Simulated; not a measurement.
# The cost of calculations on C2H3ClSi

C2H3ClSi has 7 atoms, and is taken here as neutral and with spin multiplicity 1. A run at the CCSD(T)/def2-TZVPP level (188 basis functions) took 80 s, on 2 threads of an Intel Xeon Platinum 8259CL (Cascade Lake). Every run below took under five minutes.

Neighbour distances: Si–Cl 2.04 Å, Si–C 1.78 to 1.85 Å, C–H 1.09 Å. Single points, computed with an electronic-structure code. Settings: def2-TZVPP (188 functions). Each one ran with 2 threads of an Intel Xeon Platinum 8259CL (Cascade Lake).

| Method | Energy (hartree) | Correlation energy (hartree) | HOMO–LUMO gap (eV) | Wall time | Notes |
| --- | --- | --- | --- | --- | --- |
| PBE-D4 | −827.16574 | – | – | 4.0 s |  |
| r²SCAN-D4 | −827.49566 | – | – | 8.0 s |  |
| B3LYP-D4 | −827.65179 | – | – | 6.0 s |  |
| PBE0-D4 | −827.23312 | – | 2.65 | 6.0 s |  |
| ωB97M-V | −827.52732 | – | – | 21 s |  |
| CCSD(T) | −826.49785 | −0.67901 | – | 80 s | 12 frozen orbitals |

On like hardware and at like settings, r²SCAN-D4 took about 2.0 times as long as PBE-D4, ωB97M-V about 5.3 times and CCSD(T) about 20 times.

The CCSD(T) run was launched with `dft run in.yaml --threads 2 --pin off --events-out ev --progress --plain --max-ram 4352MiB`.

Each time is the wall time of a single run on a shared host, where other jobs can slow it. The program was a development build of December 2026, and later builds may differ in speed. Unless noted, its times include a search for a lower state from other starts. Results belong to these settings; their convergence is not shown here.
